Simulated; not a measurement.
# What PBE and r²SCAN cost for La3ZrGa5O14

The system is a periodic cell of composition La3ZrGa5O14. A run at the r²SCAN level (23 atoms, 3×3×4 k mesh) took 2.4 min, on 1 thread of an Arm Neoverse V1. Every run below took under five minutes.

Cell: 23 atoms, space group P321, edges of 8.356, 8.356 and 5.217 Å, angles of 90°, 90° and 120°, 13.72 Å³ per atom. Single points with forces, stress, populations and field gradients, computed with an electronic-structure code. Settings: a 3×3×4 k mesh; no spin polarisation. Each run used 1 thread of an Arm Neoverse V1.

| Method | Basis | Gap (eV) | Pressure (GPa) | Largest force (eV/Å) | Wall time |
| --- | --- | --- | --- | --- | --- |
| PBE | PAW, 420 eV | 3.72 | −0.1 | 0.222 | 76 s |
| r²SCAN | PAW, 500 eV | 4.32 | −4.4 | 0.449 | 2.4 min |

No ratio is drawn from the two times, since the runs differ in settings.

The r²SCAN run was launched with `dft run input.yaml --threads 1 --pin off --max-ram 2560MiB --backend cpu --events-out ev --progress --plain --runs-dir out`.

Times are wall-clock times, each measured once on a shared host, where other jobs can slow it. The program was a development build of December 2026, and later builds may differ in speed. Gaps are read on the k mesh, which can miss the band edges. The results hold for the settings shown, and need not be converged.
